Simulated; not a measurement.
# The cost of calculations on CH6BFMgSi

CH6BFMgSi (SMILES BC[SiH](F)[MgH]) has 11 atoms, and is taken here as neutral and with spin multiplicity 1. A run at the r²SCAN-D4/def2-SVP level (108 basis functions) needed 2.0 s, on 2 threads of an Arm Neoverse V1. Every run below took under ten seconds.

Neighbour distances include: Mg–Si 2.44 Å, Si–F 1.67 Å, Si–C 1.97 Å, B–C 1.52 Å. Single points, run with an electronic-structure code. Each one ran with 2 threads of an Arm Neoverse V1.

| Method | Basis | Energy (hartree) | Wall time | Notes |
| --- | --- | --- | --- | --- |
| r²SCAN-D4 | def2-SVP (108 functions) | −655.54814 | 2.0 s | no search from other starts |
| HF | STO-3G (39 functions) | −646.00060 | 0.18 s |  |

No ratio is drawn from the two times, since the runs differ in settings.

The r²SCAN-D4/def2-SVP run was launched with `dft run input.yaml --threads 2 --pin off --max-ram 4350MiB --events-out events.jsonl --progress --plain --runs-dir runs`.

Each time is the wall time of a single run on a shared host, where other jobs can slow it. The times of the program are those of a development build of December 2026. Unless noted, its times include a search for a lower state from other starts. Results belong to these settings; their convergence is not shown here.
